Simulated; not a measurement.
Sn24H40O at 3 levels of theory: results, times and hardware

Sn24H40O has 65 atoms, and is taken here with a charge of +1 and with spin multiplicity 2. A run at the PBE0-D4/def2-TZVP level (1471 basis functions) finished in 33 s, on one NVIDIA H100 GPU and 11 threads of an AMD EPYC 7R13 (Zen 3).

Neighbour distances: Sn–Sn 2.81 to 2.90 Å, Sn–O 2.16 to 2.19 Å, Sn–H 1.73 to 1.79 Å, O–H 1.00 Å. Single points, run with an electronic-structure code. Settings: def2-TZVP (1471 functions); unrestricted; no search from other starts; density fitting; core potential. Each one ran with one NVIDIA H100 GPU and 11 threads of an AMD EPYC 7R13 (Zen 3).

Method     Energy (hartree)  Wall time  Notes
PBE-D4     −5242.57796       16 s       started from an earlier run
r²SCAN-D4  −5244.60548       17 s       started from an earlier run
PBE0-D4    −5242.83794       33 s

No ratio to PBE-D4 is drawn for r²SCAN-D4 or PBE0-D4, because of different settings or a start from an earlier run.

The PBE0-D4 run was launched with:
    dft run in.yaml --threads 11 --pin off --events-out ev --progress --plain --max-ram 110592MiB --backend cuda --devices 0, --max-vram 75GiB

Each time is the wall time of a single run on a shared host, where other jobs can slow it. The program was a development build of December 2026, and later builds may differ in speed. The results hold for the settings shown, and need not be converged.
